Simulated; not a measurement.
# What r²SCAN and CCSD(T) cost for C5H7Cl3

C5H7Cl3 (SMILES ClC1CCC(Cl)C1Cl) has 15 atoms, and is taken here as neutral and with spin multiplicity 1. A run at the CCSD(T)/def2-SVP level (159 basis functions) took 35 s, on 4 threads of an Arm Neoverse V2. Every run below took under a minute.

Neighbour distances: C–Cl 1.81 to 1.82 Å, C–C 1.52 to 1.55 Å, C–H 1.10 Å. Single points, run with an electronic-structure code. Hardware for each run: 4 threads of an Arm Neoverse V2.

| Method | Basis | Energy (hartree) | Correlation energy (hartree) | Wall time | Notes |
| --- | --- | --- | --- | --- | --- |
| MP2 | def2-TZVPP (379 functions) | −1573.43660 | −1.41537 | 11 s | 20 frozen orbitals |
| CCSD(T) | def2-SVP (159 functions) | −1572.54960 | −1.21433 | 35 s | 20 frozen orbitals |

No ratio is drawn from the two times, since the runs differ in settings.

Another geometry was used too. Neighbour distances: C–Cl 1.79 Å, C–C 1.52 to 1.54 Å, C–H 1.09 Å. Single point, run with an electronic-structure code. Settings: def2-SVP (159 functions); no search from other starts. r²SCAN-D4 took 2.1 s on 4 threads of an Arm Neoverse V2. Result: energy −1574.57958 hartree.

The CCSD(T)/def2-SVP run was launched with `dft run input.yaml --threads 4 --pin off --max-ram 7830MiB --events-out events.jsonl --progress --plain --runs-dir runs`.

Times are wall-clock times, each measured once on a shared host, where other jobs can slow it. The times of the program are those of a development build of December 2026. Unless noted, its times include a search for a lower state from other starts. Results belong to these settings; their convergence is not shown here.
